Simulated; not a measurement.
How long does CCSD(T) take for BSiF5?

BSiF5 (SMILES FB(F)[Si](F)(F)F) has 7 atoms, and is taken here as neutral and with spin multiplicity 1. A run at the CCSD(T)/def2-TZVPP level (228 basis functions) needed 46 s, on 4 threads of an Intel Xeon 6975P-C (Granite Rapids). Every run below took under a minute.

Neighbour distances: Si–F 1.58 Å, B–Si 2.03 Å, B–F 1.31 Å. Single points, computed with an electronic-structure code. Each one ran with 4 threads of an Intel Xeon 6975P-C (Granite Rapids).

Method     Basis                       Energy (hartree)  Correlation energy (hartree)  HOMO–LUMO gap (eV)  Dipole (D)  Wall time  Notes
LDA        def2-TZVPP (228 functions)  −809.55084        –                             5.63                –           0.70 s
revPBE-D4  def2-TZVPP (228 functions)  −813.89102        –                             5.82                –           1.0 s
B97M-V     def2-TZVPP (228 functions)  −813.88805        –                             6.38                –           3.6 s
r²SCAN-D4  def2-TZVPP (228 functions)  −813.89102        –                             6.40                0.75        2.4 s      also forces
BHLYP-D4   def2-TZVPP (228 functions)  −813.95775        –                             10.91               –           1.8 s
HSE06-D4   def2-TZVPP (228 functions)  −813.47540        –                             7.53                –           1.8 s
PBE0-D4    def2-TZVPP (228 functions)  −813.50319        –                             8.32                –           1.6 s
PBE-QIDH   def2-TZVPP (228 functions)  −813.36032        –                             –                   –           2.9 s      11 frozen orbitals
MP2        def2-QZVPP (412 functions)  −813.00768        −1.57279                      –                   –           9.0 s      11 frozen orbitals
RPA@PBE    def2-TZVPP (228 functions)  −813.45729        −2.14816                      –                   –           2.6 s      11 frozen orbitals
CCSD(T)    def2-TZVPP (228 functions)  −812.88512        −1.48447                      –                   –           46 s       11 frozen orbitals

At the same numerical settings on the same kind of machine, PBE-QIDH/def2-TZVPP took about 2.9 times as long as revPBE-D4/def2-TZVPP, RPA@PBE/def2-TZVPP about 2.6 times and CCSD(T)/def2-TZVPP about 46 times. No ratio to revPBE-D4/def2-TZVPP is drawn for r²SCAN-D4/def2-TZVPP or MP2/def2-QZVPP, since the runs differ in settings.

The CCSD(T)/def2-TZVPP run was launched with:
    dft run in.yaml --threads 4 --pin off --events-out ev --progress --plain --max-ram 10444MiB

Each time is the wall time of a single run on a shared host, where other jobs can slow it. The times of the program are those of a development build of December 2026. Unless noted, its times include a search for a lower state from other starts. The results hold for the settings shown, and need not be converged.
